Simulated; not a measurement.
C5H6N: results and run times by method

C5H6N (SMILES CC.[C-]#CC#N) has 12 atoms, and is taken here with a charge of −1 and with spin multiplicity 1. A run at the B3LYP/def2-SVPD level (168 basis functions) took 12 s, on 1 thread of an Intel Xeon at 2.5 GHz (Skylake/Cascade Lake). Every run below took under a minute.

Neighbour distances: C–N 1.17 Å, C–C 1.25 to 1.52 Å, C–H 1.09 to 1.11 Å. No bond of normal length joins C2H6 and C3N, which come within 1.95 Å. Single points, computed with an electronic-structure code. Settings: def2-SVPD (168 functions). Hardware for each run: 1 thread of an Intel Xeon at 2.5 GHz (Skylake/Cascade Lake).

Method          Energy (hartree)  Wall time
BLYP-D3(BJ)     −248.57358        9.0 s
PBE-D3(BJ)-ATM  −248.33863        9.3 s
B97M-V          −248.63949        29 s
r²SCAN+rVV10    −248.42598        22 s
B3LYP           −248.66363        12 s
LC-ωPBE         −248.46612        12 s
ωB97M-V         −248.53608        32 s

At the same numerical settings on the same kind of machine, r²SCAN+rVV10 took about 2.3 times as long as PBE-D3(BJ)-ATM, and ωB97M-V about 3.5 times.

The B3LYP run was launched with:
    dft run input.yaml --threads 1 --pin off --max-ram 2610MiB --events-out events.jsonl --progress --plain --runs-dir runs

Each time is the wall time of a single run on a shared host, where other jobs can slow it. The times of the program are those of a development build of December 2026. Unless noted, its times include a search for a lower state from other starts. Results belong to these settings; their convergence is not shown here.
